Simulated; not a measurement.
C2H6AlI at 8 levels of theory: results, times and hardware

C2H6AlI (SMILES C[CH2][AlH][I]) has 10 atoms, and is taken here as neutral and with spin multiplicity 1. A run at the CCSD(T)/def2-TZVPP level (238 basis functions) finished in 3.0 min, on 4 threads of an Arm Neoverse V1. Every run below took under five minutes.

Neighbour distances include: Al–I 2.48 Å, Al–C 1.95 Å, C–C 1.53 Å, Al–H 1.58 Å. Single points, run with an electronic-structure code. Settings: core potential. Each one ran with 4 threads of an Arm Neoverse V1.

Method     Basis                       Energy (hartree)  Correlation energy (hartree)  HOMO–LUMO gap (eV)  Dipole (D)  Wall time  Notes
PBE-D4     def2-TZVPP (238 functions)  −619.79249        –                             4.15                1.75        3.1 s      also forces
r²SCAN-D4  def2-TZVPP (238 functions)  −620.09446        –                             4.72                1.82        5.5 s      also forces
PBE0-D4    def2-TZVPP (238 functions)  −619.86000        –                             6.02                –           3.2 s
ωB97M-V    def2-TZVPP (238 functions)  −619.96882        –                             9.75                1.90        13 s       also forces
ωB97X-V    def2-TZVPP (238 functions)  −619.98157        –                             10.15               –           8.5 s
B2PLYP     def2-TZVPP (238 functions)  −619.69207        –                             –                   –           6.5 s      11 frozen orbitals
MP2        def2-QZVPP (446 functions)  −619.04762        −1.12784                      –                   –           23 s       11 frozen orbitals
CCSD(T)    def2-TZVPP (238 functions)  −618.87069        −0.96268                      –                   –           3.0 min    11 frozen orbitals

At the same numerical settings on the same kind of machine, r²SCAN-D4/def2-TZVPP took about 1.8 times as long as PBE-D4/def2-TZVPP, and ωB97M-V/def2-TZVPP about 4.0 times. No ratio to PBE-D4/def2-TZVPP is drawn for the other higher levels, since the runs differ in settings.

The CCSD(T)/def2-TZVPP run was launched with:
    dft run in.yaml --threads 4 --pin off --events-out ev --progress --plain --max-ram 10444MiB

Times are wall-clock times, each measured once on a shared host, where other jobs can slow it. The times of the program are those of a development build of December 2026. Unless noted, its times include a search for a lower state from other starts. Results belong to these settings; their convergence is not shown here.
